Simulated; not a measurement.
# ZnSi2NH6Cl at 2 levels of theory: results, times and hardware

ZnSi2NH6Cl has 11 atoms, and is taken here as neutral and with spin multiplicity 1. A run at the CCSD(T)/def2-SVP level (129 basis functions) needed 27 s, on 2 threads of an Arm Neoverse V2. Every run below took under a minute.

Neighbour distances include: Zn–Si 2.38 Å, Si–Cl 2.11 Å, Si–N 1.74 Å, Zn–H 1.56 Å. Single points, run with an electronic-structure code. Each run used 2 threads of an Arm Neoverse V2.

| Method | Basis | Energy (hartree) | Correlation energy (hartree) | Wall time | Notes |
| --- | --- | --- | --- | --- | --- |
| MP2 | def2-TZVPP (305 functions) | −2874.75060 | −1.48949 | 12 s | 21 frozen orbitals |
| CCSD(T) | def2-SVP (129 functions) | −2873.50757 | −0.92749 | 27 s | 21 frozen orbitals |

No cost ratio is given, since the runs differ in settings.

The CCSD(T)/def2-SVP run was launched with `dft run input.yaml --threads 2 --pin off --max-ram 6090MiB --events-out events.jsonl --progress --plain --runs-dir runs`.

Times are wall-clock times, each measured once on a shared host, where other jobs can slow it. The times of the program are those of a development build of December 2026. Unless noted, its times include a search for a lower state from other starts. Results belong to these settings; their convergence is not shown here.
